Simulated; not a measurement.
# Timings for CH3BeI: PBE, CCSD(T) and more

CH3BeI has 6 atoms, and is taken here with a charge of +1 and with spin multiplicity 2. A run at the CCSD(T)/def2-TZVPP level (142 basis functions) needed 73 s, on 4 threads of an Arm Neoverse V1, building on an earlier run. Every run below took under five minutes.

Neighbour distances: Be–I 2.18 Å, Be–C 1.67 Å, C–H 1.10 Å. Single points, run with an electronic-structure code. Settings: unrestricted; core potential. Hardware for each run: 4 threads of an Arm Neoverse V1.
- PBE-D4 (def2-TZVP, 118 functions; no search from other starts; started from an earlier run): 4.6 s; energy −351.97128 hartree
- r²SCAN-D4 (def2-TZVP, 118 functions; no search from other starts; started from an earlier run): 16 s; energy −352.15066 hartree
- PBE0-D4 (def2-TZVP, 118 functions): 34 s; energy −352.00427 hartree
- CCSD(T) (def2-TZVPP, 142 functions; 5 frozen orbitals; no search from other starts; started from an earlier run): 73 s; energy −351.37859 hartree, correlation energy −0.72066 hartree

No ratio to PBE-D4/def2-TZVP is drawn for r²SCAN-D4/def2-TZVP, PBE0-D4/def2-TZVP or CCSD(T)/def2-TZVPP, because of different settings or a start from an earlier run.

The CCSD(T)/def2-TZVPP run was launched with `dft run in.yaml --threads 4 --pin off --events-out ev --progress --plain --max-ram 3916MiB`.

Times are wall-clock times, each measured once on a shared host, where other jobs can slow it. The program was a development build of December 2026, and later builds may differ in speed. Unless noted, its times include a search for a lower state from other starts. The results hold for the settings shown, and need not be converged.
